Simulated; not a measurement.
How long does CCSD(T) take for LiSiH2Te?

LiSiH2Te has 5 atoms, and is taken here as neutral and with spin multiplicity 2. A run at the CCSD(T)/def2-TZVPP level (139 basis functions) finished in 28 s, on 2 threads of an Intel Xeon 6975P-C (Granite Rapids).

Neighbour distances include: Si–Te 2.65 Å, Li–Te 2.64 Å, Li–Si 2.47 Å, Te–H 1.66 Å. Single points, computed with an electronic-structure code. Settings: def2-TZVPP (139 functions); unrestricted; core potential. Each one ran with 2 threads of an Intel Xeon 6975P-C (Granite Rapids).

Method     Energy (hartree)  Correlation energy (hartree)  Wall time  Notes
PBE-D4     −566.06763        –                             1.6 s
r²SCAN-D4  −566.31684        –                             3.1 s
B3LYP-D4   −566.36793        –                             2.2 s
PBE0-D4    −566.11645        –                             2.1 s
ωB97M-V    −566.17518        –                             6.5 s
CCSD(T)    −565.19217        −0.63720                      28 s       9 frozen orbitals

No ratio to PBE-D4 is drawn for the higher levels, because of different settings or searches for a lower state.

The CCSD(T) run was launched with:
    dft run in.yaml --threads 2 --pin off --events-out ev --progress --plain --max-ram 4352MiB

Each time is the wall time of a single run on a shared host, where other jobs can slow it. The program was a development build of December 2026, and later builds may differ in speed. Unless noted, its times include a search for a lower state from other starts. The results hold for the settings shown, and need not be converged.
